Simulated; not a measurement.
# What HF and r²SCAN cost for CH5BrSi2

CH5BrSi2 (SMILES C[SiH]([SiH])Br) has 9 atoms, and is taken here as neutral and with spin multiplicity 1. A run at the r²SCAN-D4/def2-SVP level (107 basis functions) finished in 8.5 s, on 2 threads of an AMD EPYC (Zen 3). Every run below took under ten seconds.

Neighbour distances include: Si–Br 2.30 Å, Si–Si 2.29 Å, Si–C 1.91 Å, Si–H 1.48 to 1.50 Å. Single points, run with an electronic-structure code. Each run used 2 threads of an AMD EPYC (Zen 3).

| Method | Basis | Energy (hartree) | Wall time | Notes |
| --- | --- | --- | --- | --- |
| r²SCAN-D4 | def2-SVP (107 functions) | −3193.61766 | 8.5 s | no search from other starts |
| HF | STO-3G (46 functions) | −3156.17485 | 2.0 s |  |

No ratio is drawn from the two times, since the runs differ in settings. A busy host probably lengthened the run of HF/STO-3G.

The r²SCAN-D4/def2-SVP run was launched with `dft run input.yaml --threads 2 --pin off --max-ram 4350MiB --events-out events.jsonl --progress --plain --runs-dir runs`.

Times are wall-clock times, each measured once on a shared host, where other jobs can slow it. The times of the program are those of a development build of December 2026. Unless noted, its times include a search for a lower state from other starts. The results hold for the settings shown, and need not be converged.
